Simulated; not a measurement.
# AuSn9 at 2 levels of theory: results, times and hardware

AuSn9 has 10 atoms, and is taken here as neutral and with spin multiplicity 2. A run at the PBE0-D4/def2-SVP level (266 basis functions) took 2.4 min, on 6 threads of an AMD EPYC. Every run below took under five minutes.

Neighbour distances: Au–Sn 2.77 to 2.85 Å, Sn–Sn 2.87 to 3.36 Å. Single points, run with an electronic-structure code. Settings: def2-SVP (266 functions); unrestricted; no search from other starts; core potential. Each run used 6 threads of an AMD EPYC.
- PBE-D4 (started from an earlier run): 69 s; energy −2064.96726 hartree
- PBE0-D4: 2.4 min; energy −2064.95406 hartree

No cost ratio is given, since the runs differ in settings.

The PBE0-D4 run was launched with `dft run in.yaml --threads 6 --pin off --events-out ev --progress --plain --max-ram 7833MiB`.

Each time is the wall time of a single run on a shared host, where other jobs can slow it. The program was a development build of December 2026, and later builds may differ in speed. Results belong to these settings; their convergence is not shown here.
